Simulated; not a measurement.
# Timings for C3H4F2O: PBE, CCSD(T) and more

C3H4F2O (SMILES C=CC(O)(F)F) has 10 atoms, and is taken here as neutral and with spin multiplicity 1. A run at the CCSD(T)/def2-TZVPP level (242 basis functions) finished in 4.0 min, on 4 threads of an Arm Neoverse V1. Every run below took under five minutes.

Neighbour distances include: C–F 1.37 Å, C–O 1.35 Å, C–C 1.32 to 1.49 Å, O–H 0.96 Å. Single points, run with an electronic-structure code. Hardware for each run: 4 threads of an Arm Neoverse V1.

| Method | Basis | Energy (hartree) | Correlation energy (hartree) | HOMO–LUMO gap (eV) | Dipole (D) | Wall time | Notes |
| --- | --- | --- | --- | --- | --- | --- | --- |
| PBE-D4 | def2-TZVPP (242 functions) | −391.38127 | – | 5.62 | 0.98 | 2.4 s | also forces |
| r²SCAN-D4 | def2-TZVPP (242 functions) | −391.60882 | – | 6.09 | 1.05 | 5.5 s | also forces |
| B3LYP-D4 | def2-TZVPP (242 functions) | −391.80629 | – | 7.42 | 1.09 | 4.4 s | also forces |
| PBE0-D4 | def2-TZVPP (242 functions) | −391.38914 | – | 7.91 | – | 2.8 s |  |
| ωB97X-V | def2-TZVPP (242 functions) | −391.66857 | – | 12.62 | – | 7.5 s |  |
| B2PLYP | def2-TZVPP (242 functions) | −391.53604 | – | – | – | 6.0 s | 6 frozen orbitals |
| MP2 | def2-QZVPP (462 functions) | −391.16245 | −1.31243 | – | – | 24 s | 6 frozen orbitals |
| CCSD(T) | def2-TZVPP (242 functions) | −391.11470 | −1.28161 | – | – | 4.0 min | 6 frozen orbitals |

On like hardware and at like settings, r²SCAN-D4/def2-TZVPP took about 2.3 times as long as PBE-D4/def2-TZVPP, and B3LYP-D4/def2-TZVPP about 1.9 times. No ratio to PBE-D4/def2-TZVPP is drawn for the other higher levels, since the runs differ in settings.

The CCSD(T)/def2-TZVPP run was launched with `dft run in.yaml --threads 4 --pin off --events-out ev --progress --plain --max-ram 10444MiB`.

Times are wall-clock times, each measured once on a shared host, where other jobs can slow it. The times of the program are those of a development build of December 2026. Unless noted, its times include a search for a lower state from other starts. Results belong to these settings; their convergence is not shown here.
